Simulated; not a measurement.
# How long does HSE06 take for Mg31HfO32?

The system is a supercell of composition Mg31HfO32. A run at the HSE06 level (64 atoms, 1×1×1 shifted k mesh) took 21 s, on one NVIDIA GB200 GPU and 8 threads of an Arm Neoverse V2.

Cell: 64 atoms, edges of 8.429 Å, angles of 90°, 9.36 Å³ per atom. Single points with forces, populations and analysis of states, computed with an electronic-structure code. Settings: a 1×1×1 shifted k mesh; spin-polarised; symmetry off.

| Method | Basis | Gap (eV) | Largest force (eV/Å) | Net moment (μB) | Wall time | Hardware |
| --- | --- | --- | --- | --- | --- | --- |
| PBE | PAW, 420 eV | 0.34 | 0.225 | 2.00 | 8.5 s | 1 × NVIDIA H100 + 2 threads, AMD EPYC 7R13 (Zen 3) |
| r²SCAN | PAW, 500 eV | 0.87 | 0.644 | 2.00 | 15 s | 1 × NVIDIA H100 + 2 threads, AMD EPYC 7R13 (Zen 3) |
| HSE06 | PAW, 420 eV | 1.31 | 0.603 | 2.00 | 21 s | 1 × NVIDIA GB200 + 8 threads, Arm Neoverse V2 |
| PBE0 | PAW, 420 eV | 2.04 | 0.621 | 2.00 | 64 s | 1 × NVIDIA H100 + 2 threads, AMD EPYC 7R13 (Zen 3) |

No ratio to PBE is drawn for r²SCAN, HSE06 or PBE0, because of different hardware or settings or searches for a lower state. The gap is 0.97 eV wider with HSE06 than with PBE.

The HSE06 run was launched with `dft run in.yaml --threads 8 --pin off --max-ram 118750MiB --runs-dir r --events-out ev --progress --plain --backend cuda --devices 0, --max-vram 170GiB`.

Times are wall-clock times, each measured once on a host shared with other jobs, which makes it rough. Other jobs may have used the GPU too. The times of the program are those of a development build of December 2026. With spin, its times can include a search for a lower state. Gaps lie between the cell's highest filled and lowest empty level on the k mesh. The 1×1×1 mesh is coarse, and a denser one would cost more. The results hold for the settings shown, and need not be converged.
